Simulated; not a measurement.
# Ta2H2O6 at 6 levels of theory: results, times and hardware

Ta2H2O6 has 10 atoms, and is taken here as neutral and with spin multiplicity 1. A run at the CCSD(T)/def2-SVP level (158 basis functions) needed 2.8 min, on 4 threads of an Arm Neoverse V1, building on an earlier run. Every run below took under five minutes.

Neighbour distances include: Ta–Ta 3.70 Å, Ta–O 1.72 to 2.12 Å, O–O 1.48 to 1.50 Å, Ta–H 1.77 Å. Single points, computed with an electronic-structure code. Settings: no search from other starts; core potential; started from an earlier run. Hardware for each run: 4 threads of an Arm Neoverse V1.
- PBE-D4 (def2-TZVP, 278 functions; also forces): 5.0 s; energy −566.49355 hartree, HOMO–LUMO gap 0.96 eV, dipole 3.37 D
- r²SCAN-D4 (def2-TZVP, 278 functions): 8.0 s; energy −566.70355 hartree, HOMO–LUMO gap 1.29 eV
- B3LYP-D4 (def2-TZVP, 278 functions): 7.0 s; energy −566.89524 hartree, HOMO–LUMO gap 2.49 eV
- HSE06-D4 (def2-TZVP, 278 functions): 7.0 s; energy −566.31708 hartree, HOMO–LUMO gap 2.10 eV
- PBE0-D4 (def2-TZVP, 278 functions): 7.0 s; energy −566.33776 hartree, HOMO–LUMO gap 2.88 eV
- CCSD(T) (def2-SVP, 158 functions; 6 frozen orbitals): 2.8 min; energy −564.46852 hartree, correlation energy −1.77416 hartree

No ratio to PBE-D4/def2-TZVP is drawn for the higher levels, since the runs differ in settings.

The CCSD(T)/def2-SVP run was launched with `dft run in.yaml --threads 4 --pin off --events-out ev --progress --plain --max-ram 4787MiB`.

Each time is the wall time of a single run on a shared host, where other jobs can slow it. The times of the program are those of a development build of December 2026. Results belong to these settings; their convergence is not shown here.
